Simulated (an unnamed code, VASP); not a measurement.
# How long does r²SCAN take for Cs2WS4?

The system is a periodic cell of composition Cs2WS4. A run at the r²SCAN level (28 atoms, 3×4×3 k mesh) took 3.0 min in the unnamed code, on 1 thread of an Intel Xeon 6975P-C (Granite Rapids).

Cell: 28 atoms, space group Pnma, edges of 10.224, 7.328 and 12.970 Å, angles of 90°, 34.71 Å³ per atom. Single points with forces and stress, run with the unnamed code. Settings: no spin polarisation.

| Method | Basis | k mesh | Gap (eV) | Pressure (GPa) | Largest force (eV/Å) | Wall time | Hardware | Notes |
| --- | --- | --- | --- | --- | --- | --- | --- | --- |
| PBE | PAW, 420 eV | 2×4×2 | 2.20 | 1.0 | 0.268 | 16 s | 4 threads, Intel Xeon 6975P-C (Granite Rapids) |  |
| r²SCAN | PAW, 500 eV | 3×4×3 | 2.45 | −0.1 | 0.040 | 3.0 min | 1 thread, Intel Xeon 6975P-C (Granite Rapids) | also populations and field gradients |

No cost ratio is given, since the runs differ in hardware and settings.

Another cell: 28 atoms, space group Pnma, edges of 10.058, 7.236 and 12.774 Å, angles of 90°, 33.20 Å³ per atom. Single point with forces, stress and field gradients, computed with VASP 6.6.1. Settings: plane waves to 440 eV with PAW (Cs_sv, S, W_sv); a 3×4×3 k mesh; no spin polarisation. r²SCAN result: gap 2.39 eV, pressure 0.1 GPa, largest force 0.283 eV/Å.

The r²SCAN (unnamed code) run was launched with `dft run input.yaml --threads 1 --pin off --max-ram 3072MiB --backend cpu --events-out ev --progress --plain --runs-dir out`.

Times are wall-clock times, each measured once on a shared host, where other jobs can slow it. The times of the unnamed code are those of a development build of December 2026. Gaps are read on the k mesh, which can miss the band edges. The results hold for the settings shown, and need not be converged.
